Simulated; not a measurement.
How long does PBE0 take for ZrH2OCl2F2?

ZrH2OCl2F2 has 8 atoms, and is taken here as neutral and with spin multiplicity 1. A geometry optimisation at the PBE0-D4/def2-SVP level (119 basis functions) needed 39 s, on 4 threads of an Arm Neoverse V1. Every run below took under a minute.

Neighbour distances at the start: Zr–Cl 2.34 to 2.48 Å, Zr–F 1.88 Å, O–H 0.97 to 0.98 Å. No bond of normal length joins ZrCl2F2 and H2O, which come within 2.57 Å. Geometry optimisation, run with an electronic-structure code. Settings: def2-SVP (119 functions); core potential. PBE0-D4 took 39 s on 4 threads of an Arm Neoverse V1. Result: energy −1242.84639 hartree, dipole 4.78 D.

Neighbour distances at the start: Zr–Cl 2.35 to 2.48 Å, Zr–F 1.89 Å, O–H 0.98 to 0.99 Å. No bond of normal length joins ZrCl2F2 and H2O, which come within 2.57 Å. Geometry optimisation, computed with an electronic-structure code. Settings: def2-SVP (119 functions); core potential. PBE took 35 s on 2 threads of an Arm Neoverse V1. Result: energy −1242.79431 hartree, dipole 4.29 D.

The PBE0-D4 run was launched with:
    dft run input.yaml --threads 4 --pin off --max-ram 5120MiB --backend cpu --events-out ev --progress --plain --runs-dir out

Times are wall-clock times, each measured once on a host shared with other jobs, which makes it rough. The program was a development build of December 2026, and later builds may differ in speed. Unless noted, its times include a search for a lower state from other starts. Results belong to these settings; their convergence is not shown here.
